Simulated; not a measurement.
Mg24F47 at 2 levels of theory: results, times and hardware

The system is a supercell of composition Mg24F47. A run at the HSE06 level (71 atoms, 1×1×1 shifted k mesh) took 24 s, on one NVIDIA GB200 GPU and 8 threads of an Arm Neoverse V2. Every run below took under a minute.

Cell: 71 atoms, edges of 9.277, 9.277 and 9.187 Å, angles of 90°, 11.14 Å³ per atom. Single point with forces, populations and analysis of states, run with an electronic-structure code. Settings: plane waves to 420 eV with PAW; a 1×1×1 shifted k mesh; spin-polarised; symmetry off. HSE06 took 24 s on one NVIDIA GB200 GPU and 8 threads of an Arm Neoverse V2. Result: gap 2.36 eV, largest force 0.016 eV/Å, net moment 1.00 μB.

Starting cell: 71 atoms, edges of 9.277, 9.277 and 9.187 Å, angles of 90°, 11.14 Å³ per atom. Its atoms' positions may differ from those above. Relaxation of the atoms, run with an electronic-structure code. Further output: populations. Settings: plane waves to 420 eV with PAW; a 1×1×1 shifted k mesh; spin-polarised; symmetry off. PBEsol took 3.5 s on one NVIDIA GB200 GPU and 8 threads of an Arm Neoverse V2. Result: gap 1.45 eV, net moment 1.00 μB.

The HSE06 run was launched with:
    dft run in.yaml --threads 8 --pin off --max-ram 118750MiB --runs-dir r --events-out ev --progress --plain --backend cuda --devices 0, --max-vram 170GiB

Each time is the wall time of a single run on a host shared with other jobs, which makes it rough. Other jobs may have used the GPU too. The program was a development build of December 2026, and later builds may differ in speed. With spin, its times can include a search for a lower state. Gaps lie between the cell's highest filled and lowest empty level on the k mesh. The results hold for the settings shown, and need not be converged.
